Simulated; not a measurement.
Timings for C2HNO2S: PBE, CCSD(T) and more

C2HNO2S (SMILES N=C=O.O=C=S) has 7 atoms, and is taken here as neutral and with spin multiplicity 1. A run at the CCSD(T)/6-31G* level (96 basis functions) took 13 s, on 1 thread of an Intel Xeon at 2.7 GHz. Every run below took under a minute.

Neighbour distances: C–S 1.54 Å, C–O 1.15 to 1.16 Å, C–N 1.21 Å, N–H 1.00 Å. No bond of normal length joins COS and CHNO, which come within 2.71 Å. Single points, computed with an electronic-structure code. Settings: 6-31G* (96 functions). Hardware for each run: 1 thread of an Intel Xeon at 2.7 GHz.

Method        Energy (hartree)  Correlation energy (hartree)  Wall time  Notes
PBE-D3(BJ)    −679.73520        –                             1.8 s
SVWN5         −676.64406        –                             0.99 s
B97M-V        −680.05314        –                             5.7 s
HF            −678.01823        –                             1.0 s
B3LYP         −680.21075        –                             2.9 s
CAM-B3LYP-D4  −680.08916        –                             2.7 s
r²SCAN50      −679.91724        –                             4.5 s
B2PLYP        −679.80835        –                             3.9 s      10 frozen orbitals
MP2           −678.90368        −0.88545                      2.5 s      10 frozen orbitals
RPA@PBE       −679.27470        −1.31854                      3.3 s      10 frozen orbitals
CCSD(T)       −678.95008        −0.93185                      13 s       10 frozen orbitals

On like hardware and at like settings, B3LYP took about 1.6 times as long as PBE-D3(BJ), B2PLYP about 2.2 times and RPA@PBE about 1.8 times. No ratio to PBE-D3(BJ) is drawn for MP2 or CCSD(T), since the runs differ in settings. MP2 gives 95 % of the correlation energy of CCSD(T).

The CCSD(T) run was launched with:
    dft run in.yaml --threads 1 --pin off --max-ram 2610MiB --events-out events.jsonl --progress --plain --runs-dir runs

Each time is the wall time of a single run on a shared host, where other jobs can slow it. The times of the program are those of a development build of December 2026. Unless noted, its times include a search for a lower state from other starts. The results hold for the settings shown, and need not be converged.
